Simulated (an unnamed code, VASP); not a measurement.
# La16O25 at 4 levels of theory: results, times and hardware

The system is a supercell of composition La16O25. A run at the HSE06 level (41 atoms, 1×1×1 shifted k mesh) finished in 1.8 min in the unnamed code, on 8 threads of an AMD EPYC 7R43 (Zen 3), building on an earlier run.

Cell: 41 atoms, edges of 7.881, 7.881 and 12.376 Å, angles of 90°, 90° and 120°, 16.24 Å³ per atom. Single points with forces, run with the unnamed code. Settings: a 1×1×1 shifted k mesh; no spin polarisation. Each run used 8 threads of an AMD EPYC 7R43 (Zen 3).

| Method | Basis | Gap (eV) | Largest force (eV/Å) | Wall time | Notes |
| --- | --- | --- | --- | --- | --- |
| PBE | PAW (an earlier set), 550 eV | 3.94 | 0.039 | 12 s |  |
| r²SCAN | PAW (an earlier set), 500 eV | 4.34 | 0.332 | 13 s |  |
| HSE06 | PAW (an earlier set), 420 eV | 5.48 | 0.930 | 1.8 min | started from an earlier run; also populations and analysis of states |

No ratio to PBE is drawn for r²SCAN or HSE06, since the runs differ in settings.

Cell: 41 atoms, edges of 7.881, 7.881 and 12.376 Å, angles of 90°, 90° and 120°, 16.24 Å³ per atom. Its atoms' positions may differ from those above. Single points with forces, stress and fields on a grid, computed with VASP 6.6.1. Settings: plane waves to 520 eV with PAW (La, O); a 1×1×1 k mesh; no spin polarisation.

| Method | Gap (eV) | Pressure (GPa) | Largest force (eV/Å) | Notes |
| --- | --- | --- | --- | --- |
| PBE | none | 3.0 | 0.022 |  |
| PBE0 | 1.27 | 0.2 | 0.576 | PRECFOCK = Fast |

PBE0 gives a gap of 1.27 eV where PBE gives none.

The HSE06 run was launched with `dft run input.yaml --threads 8 --pin off --max-ram 19783MiB --backend cpu --events-out ev --progress --plain --runs-dir out`.

Each time is the wall time of a single run on a host shared with other jobs, which makes it rough. The times of the unnamed code are those of a development build of December 2026. Gaps lie between the cell's highest filled and lowest empty level on the k mesh. The 1×1×1 mesh is coarse, and a denser one would cost more. Results belong to these settings; their convergence is not shown here.
